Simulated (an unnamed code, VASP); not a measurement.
The cost of calculations on Zr2Pb3Ge9O9

The system is an interface cell of composition Zr2Pb3Ge9O9. A run at the HSE06 level (23 atoms, 6×6×1 k mesh) finished in 18 s in the unnamed code, on one NVIDIA H100 GPU and 4 threads of an AMD EPYC 7R13 (Zen 3).

Cell: 23 atoms, edges of 4.013, 4.013 and 26.344 Å, angles of 90°. Single points, computed with the unnamed code. Settings: a 6×6×1 k mesh; no spin polarisation. Each run used one NVIDIA H100 GPU and 4 threads of an AMD EPYC 7R13 (Zen 3).

Method  Basis                         Gap (eV)  Largest force (eV/Å)  Wall time  Notes
r²SCAN  PAW (an earlier set), 500 eV  none      0.259                 3.3 s      also forces
HSE06   PAW (an earlier set), 420 eV  none      –                     18 s

No cost ratio is given, since the runs differ in settings.

Another structure of this composition: 23 atoms, edges of 4.013, 4.013 and 23.316 Å, angles of 90°. Single point with forces and stress, run with VASP 6.6.1. Settings: plane waves to 520 eV with PAW (Ge_d, O, Pb_d, Zr_sv); an 8×8×2 k mesh; no spin polarisation. PBEsol, with 1 MPI rank on an AMD EPYC (Zen 5). Result: gap 0.22 eV, largest force 0.037 eV/Å.

Times are wall-clock times, each measured once on a shared host, where other jobs can slow it. Other jobs may have used the GPU too. The unnamed code was a development build of December 2026, and later builds may differ in speed. Gaps lie between the cell's highest filled and lowest empty level on the k mesh. Results belong to these settings; their convergence is not shown here.
